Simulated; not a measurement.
# Timings for CH9B2N: HF and r²SCAN

CH9B2N has 13 atoms, and is taken here as neutral and with spin multiplicity 1. A run at the r²SCAN-D4/def2-SVP level (101 basis functions) finished in 4.8 s, on 2 threads of an AMD EPYC (Zen 3). Every run below took under ten seconds.

Neighbour distances include: C–N 1.48 Å, B–N 1.60 Å, B–C 1.63 Å, N–H 1.02 Å. Single points, run with an electronic-structure code. Hardware for each run: 2 threads of an AMD EPYC (Zen 3).

| Method | Basis | Energy (hartree) | Wall time | Notes |
| --- | --- | --- | --- | --- |
| r²SCAN-D4 | def2-SVP (101 functions) | −147.74882 | 4.8 s | no search from other starts |
| HF | STO-3G (29 functions) | −145.13003 | 0.88 s |  |

No cost ratio is given, since the runs differ in settings.

The r²SCAN-D4/def2-SVP run was launched with `dft run input.yaml --threads 2 --pin off --max-ram 4350MiB --events-out events.jsonl --progress --plain --runs-dir runs`.

Each time is the wall time of a single run on a host shared with other jobs, which makes it rough. The times of the program are those of a development build of December 2026. Unless noted, its times include a search for a lower state from other starts. The results hold for the settings shown, and need not be converged.
